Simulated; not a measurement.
# GaAlGeH3F: results and run times by method

GaAlGeH3F has 7 atoms, and is taken here as neutral and with spin multiplicity 1. A run at the r²SCAN-D4/def2-SVP level (111 basis functions) needed 1.1 s, on 2 threads of an Intel Xeon 6975P-C (Granite Rapids). Every run below took under ten seconds.

Neighbour distances include: Al–Ge 2.56 Å, Ga–Al 2.62 Å, Al–F 1.66 Å, Ge–H 1.68 Å. Single points, run with an electronic-structure code. Each one ran with 2 threads of an Intel Xeon 6975P-C (Granite Rapids).

| Method | Basis | Energy (hartree) | HOMO–LUMO gap (eV) | Wall time | Notes |
| --- | --- | --- | --- | --- | --- |
| r²SCAN-D4 | def2-SVP (111 functions) | −4345.19615 | 1.16 | 1.1 s | no search from other starts |
| HF | STO-3G (53 functions) | −4291.23385 | – | 1.3 s |  |

No cost ratio is given, since the runs differ in settings.

The r²SCAN-D4/def2-SVP run was launched with `dft run input.yaml --threads 2 --pin off --max-ram 4350MiB --events-out events.jsonl --progress --plain --runs-dir runs`.

Times are wall-clock times, each measured once on a host shared with other jobs, which makes it rough. The program was a development build of December 2026, and later builds may differ in speed. Unless noted, its times include a search for a lower state from other starts. Results belong to these settings; their convergence is not shown here.
